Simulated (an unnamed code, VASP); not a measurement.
# The cost of calculations on TiC63

The system is a supercell of composition TiC63 with a charge of +1 per cell. A run at the HSE06 level (64 atoms, 1×1×1 shifted k mesh) took 2.7 min in the unnamed code, on 7 threads of an Arm Neoverse V2.

Cell: 64 atoms, edges of 7.108 Å, angles of 90°, 5.61 Å³ per atom. Single points with forces, populations and analysis of states, computed with the unnamed code. Settings: a 1×1×1 shifted k mesh; spin-polarised; symmetry off. Each run used 7 threads of an Arm Neoverse V2.

| Method | Basis | Gap (eV) | Largest force (eV/Å) | Net moment (μB) | Wall time |
| --- | --- | --- | --- | --- | --- |
| r²SCAN | PAW, 500 eV | 0.65 | 0.376 | 1.00 | 32 s |
| HSE06 | PAW, 420 eV | – | 0.425 | – | 2.7 min |

No ratio is drawn from the two times, since the runs differ in settings. At one k point in this cell, the results of HSE06 may be off.

The cell is the same as above. Single point with forces, stress, populations and fields on a grid, computed with VASP 6.6.1. Settings: plane waves to 520 eV with PAW (C, Ti_sv); a 1×1×1 shifted k mesh; spin-polarised; symmetry off; PBEsol with 1 MPI rank on an Intel Xeon Platinum 8259CL (Cascade Lake). Result: no gap, largest force 0.464 eV/Å.

The HSE06 run was launched with `dft run in.yaml --threads 7 --pin off --max-ram 26600MiB --runs-dir r --events-out ev --progress --plain`.

Each time is the wall time of a single run on a shared host, where other jobs can slow it. The times of the unnamed code are those of a development build of December 2026. With spin, its times can include a search for a lower state. Gaps lie between the cell's highest filled and lowest empty level on the k mesh. The 1×1×1 mesh is coarse, and a denser one would cost more. Results belong to these settings; their convergence is not shown here.
